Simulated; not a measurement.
Timings for LiHoSe2: PBE and r²SCAN

The system is a crystal of composition LiHoSe2. A run at the r²SCAN level (4 atoms, 4×4×2 k mesh) took 12 s, on 4 threads of an Intel Xeon 6975P-C (Granite Rapids).

Cell: 4 atoms, space group P4/mmm, edges of 4.065, 4.065 and 5.562 Å, angles of 90°, 22.97 Å³ per atom. Single points with forces, stress, DOS, populations and fields on a grid, run with an electronic-structure code. Settings: a 4×4×2 k mesh; no spin polarisation. Each run used 4 threads of an Intel Xeon 6975P-C (Granite Rapids).

Method  Basis        Gap (eV)  Pressure (GPa)  Wall time
PBE     PAW, 420 eV  none      0.5             1.1 s
r²SCAN  PAW, 500 eV  none      0.4             12 s

No cost ratio is given, since the runs differ in settings.

The r²SCAN run was launched with:
    dft run input.yaml --threads 4 --pin off --max-ram 6144MiB --backend cpu --events-out ev --progress --plain --runs-dir out

Times are wall-clock times, each measured once on a host shared with other jobs, which makes it rough. The times of the program are those of a development build of December 2026. The 4×4×2 mesh is coarse, and a denser one would cost more. Results belong to these settings; their convergence is not shown here.
